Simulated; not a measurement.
Timings for C2H8N2Si: PBE, CCSD(T) and more

C2H8N2Si (SMILES C=N[SiH2]NC) has 13 atoms, and is taken here as neutral and with spin multiplicity 1. A run at the CCSD(T)/def2-TZVPP level (278 basis functions) needed 3.1 min, on 4 threads of an Arm Neoverse V2.

Neighbour distances include: Si–N 1.70 to 1.75 Å, C–N 1.26 to 1.45 Å, Si–H 1.48 to 1.50 Å, N–H 1.01 Å. Single points, run with an electronic-structure code. Each run used 4 threads of an Arm Neoverse V2.

Method     Basis                       Energy (hartree)  Correlation energy (hartree)  HOMO–LUMO gap (eV)  Dipole (D)  Wall time  Notes
PBE-D4     def2-TZVPP (278 functions)  −479.72761        –                             3.53                1.16        2.4 s      also forces
r²SCAN-D4  def2-TZVPP (278 functions)  −479.97900        –                             4.01                1.19        4.4 s      also forces
B3LYP-D4   def2-TZVPP (278 functions)  −480.16370        –                             5.54                1.18        4.4 s      also forces
PBE0-D4    def2-TZVPP (278 functions)  −479.77320        –                             6.00                –           2.6 s
ωB97X-V    def2-TZVPP (278 functions)  −480.01375        –                             10.75               –           7.5 s
B2PLYP     def2-TZVPP (278 functions)  −479.83698        –                             –                   –           5.5 s      9 frozen orbitals
MP2        def2-QZVPP (538 functions)  −479.27834        −0.93014                      –                   –           23 s       9 frozen orbitals
CCSD(T)    def2-TZVPP (278 functions)  −479.28435        −0.95480                      –                   –           3.1 min    9 frozen orbitals

At the same numerical settings on the same kind of machine, r²SCAN-D4/def2-TZVPP took about 1.9 times as long as PBE-D4/def2-TZVPP, and B3LYP-D4/def2-TZVPP about 1.8 times. No ratio to PBE-D4/def2-TZVPP is drawn for the other higher levels, since the runs differ in settings.

The CCSD(T)/def2-TZVPP run was launched with:
    dft run in.yaml --threads 4 --pin off --events-out ev --progress --plain --max-ram 10444MiB

Each time is the wall time of a single run on a host shared with other jobs, which makes it rough. The times of the program are those of a development build of December 2026. Unless noted, its times include a search for a lower state from other starts. Results belong to these settings; their convergence is not shown here.
